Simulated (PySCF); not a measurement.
# How long does PBE0 take for C4H11FSi?

C4H11FSi (SMILES CC([SiH3])CCF) has 17 atoms, and is taken here as neutral and with spin multiplicity 1. An NMR calculation at the PBE0/pcSseg-1 level (164 basis functions) took 16 s in PySCF, on 1 thread of an Arm Neoverse V1.

Neighbour distances include: Si–C 1.91 Å, C–F 1.38 Å, C–C 1.52 to 1.53 Å, Si–H 1.46 to 1.47 Å. NMR calculations, computed with PySCF 2.14.0 (with in-house routines). Settings: pcSseg-1 (164 functions); density fitting. Each one ran with 1 thread of an Arm Neoverse V1.

| Method | Mean C shielding (ppm) | Mean H shielding (ppm) | HOMO–LUMO gap (eV) | Wall time | Notes |
| --- | --- | --- | --- | --- | --- |
| KT2 | 142.6 | 28.81 | 7.02 | 15 s | continuum solvent, methanol |
| PBE0 | 145.7 | 29.03 | 9.20 | 16 s |  |

No ratio is drawn from the two times, since the runs differ in settings.

Each time is the wall time of a single run on a shared host, where other jobs can slow it. Results belong to these settings; their convergence is not shown here.
